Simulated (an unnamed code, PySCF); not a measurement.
# Timings for C2H5NO: PBE, CCSD(T) and more

C2H5NO has 9 atoms, and is taken here as neutral and with spin multiplicity 1. A run at the CCSD(T)/cc-pVQZ level (370 basis functions) finished in 7.5 s in the unnamed code, on one NVIDIA H100 GPU and 2 threads of an AMD EPYC 7R13 (Zen 3).

Neighbour distances include: C–O 1.23 Å, C–N 1.37 Å, C–C 1.51 Å, N–H 1.01 Å. Single points, run with the unnamed code.

| Method | Basis | Energy (hartree) | Correlation energy (hartree) | HOMO–LUMO gap (eV) | Wall time | Hardware | Notes |
| --- | --- | --- | --- | --- | --- | --- | --- |
| PBE | cc-pVQZ (370 functions) | −209.06799 | – | 5.08 | 2.1 s | 1 × NVIDIA H100 + 2 threads, AMD EPYC 7R13 (Zen 3) |  |
| B97M-V | cc-pVQZ (370 functions) | −209.28355 | – | – | 2.2 s | 1 × NVIDIA H100 + 2 threads, AMD EPYC 7R13 (Zen 3) |  |
| r²SCAN | cc-pVQZ (370 functions) | −209.19988 | – | – | 2.0 s | 1 × NVIDIA H100 + 2 threads, AMD EPYC 7R13 (Zen 3) |  |
| HF | cc-pVQZ (370 functions) | −208.07358 | – | – | 16 s | 1 thread, AMD EPYC 7R13 (Zen 3) | unrestricted |
| B3LYP | cc-pVQZ (370 functions) | −209.32071 | – | – | 2.6 s | 1 × NVIDIA H100 + 2 threads, AMD EPYC 7R13 (Zen 3) |  |
| PBE0 | cc-pVQZ (370 functions) | −209.07478 | – | 7.76 | 2.0 s | 1 × NVIDIA H100 + 2 threads, AMD EPYC 7R13 (Zen 3) |  |
| ωB97M-V | cc-pVQZ (370 functions) | −209.23084 | – | 11.45 | 2.3 s | 1 × NVIDIA H100 + 2 threads, AMD EPYC 7R13 (Zen 3) |  |
| PBE-QIDH | cc-pVQZ (370 functions) | −209.06102 | – | – | 2.5 s | 1 × NVIDIA H100 + 2 threads, AMD EPYC 7R13 (Zen 3) | 4 frozen orbitals |
| RPA@PBE | cc-pVQZ (370 functions) | −209.36016 | −1.33406 | – | 3.0 s | 1 × NVIDIA H100 + 2 threads, AMD EPYC 7R13 (Zen 3) | 4 frozen orbitals |
| SC-NEVPT2(8,8) | STO-3G (25 functions) | −205.49755 | – | – | 8.0 s | 1 thread, AMD EPYC 7R13 (Zen 3) | frozen core |
| CCSD(T) | cc-pVQZ (370 functions) | −208.95543 | −0.88185 | – | 7.5 s | 1 × NVIDIA H100 + 2 threads, AMD EPYC 7R13 (Zen 3) | 4 frozen orbitals |
| BCCD(T) | cc-pVQZ (370 functions) | −208.95574 | −0.88216 | – | 8.0 s | 1 × NVIDIA H100 + 2 threads, AMD EPYC 7R13 (Zen 3) | 4 frozen orbitals |
| CCSDT(Q) | cc-pVDZ (81 functions) | −208.67398 | −0.67913 | – | 17 s | 1 × NVIDIA H100 + 2 threads, AMD EPYC 7R13 (Zen 3) | 4 frozen orbitals |
| CCSDTQ | STO-3G (25 functions) | −205.53754 | −0.26103 | – | 90 s | 1 thread, AMD EPYC 7R13 (Zen 3) | 4 frozen orbitals |

At the same numerical settings on the same kind of machine, CCSDTQ/STO-3G took about 11 times as long as SC-NEVPT2(8,8)/STO-3G. No ratio to SC-NEVPT2(8,8)/STO-3G is drawn for CCSD(T)/cc-pVQZ, BCCD(T)/cc-pVQZ or CCSDT(Q)/cc-pVDZ, since the runs differ in hardware and settings.

Another geometry was used too. Neighbour distances include: C–O 1.21 Å, C–N 1.36 Å, C–C 1.51 Å, N–H 1.01 Å. NMR calculations, computed with PySCF 2.14.0 (with in-house routines). Settings: pcSseg-2 (214 functions); density fitting. Each run used 1 thread of an Arm Neoverse V1.

| Method | Mean C shielding (ppm) | Mean H shielding (ppm) | HOMO–LUMO gap (eV) |
| --- | --- | --- | --- |
| PBE | 83.7 | 28.28 | 5.28 |
| PBE0 | 85.7 | 28.33 | 7.64 |

Another geometry was used too. Neighbour distances include: C–O 1.21 Å, C–N 1.36 Å, C–C 1.51 Å, N–H 1.00 to 1.01 Å. Single points, computed with the unnamed code. Each one ran with 4 threads of an Arm Neoverse V1.

| Method | Basis | Energy (hartree) | Correlation energy (hartree) | HOMO–LUMO gap (eV) | Wall time | Notes |
| --- | --- | --- | --- | --- | --- | --- |
| BLYP-D4 | def2-TZVPP (194 functions) | −209.25294 | – | 5.37 | 1.1 s |  |
| MP2 | def2-QZVPP (378 functions) | −208.90761 | −0.82868 | – | 11 s | 4 frozen orbitals |

No cost ratio is given, since the runs differ in settings.

The CCSD(T)/cc-pVQZ run was launched with `dft run in.yaml --threads 2 --pin off --events-out ev --progress --plain --max-ram 15360MiB --backend cuda --devices 0, --max-vram 18GiB`.

Each time is the wall time of a single run on a shared host, where other jobs can slow it. Other jobs may have used the GPU too. The times of the unnamed code are those of a development build of December 2026. Unless noted, its times include a search for a lower state from other starts. The results hold for the settings shown, and need not be converged.
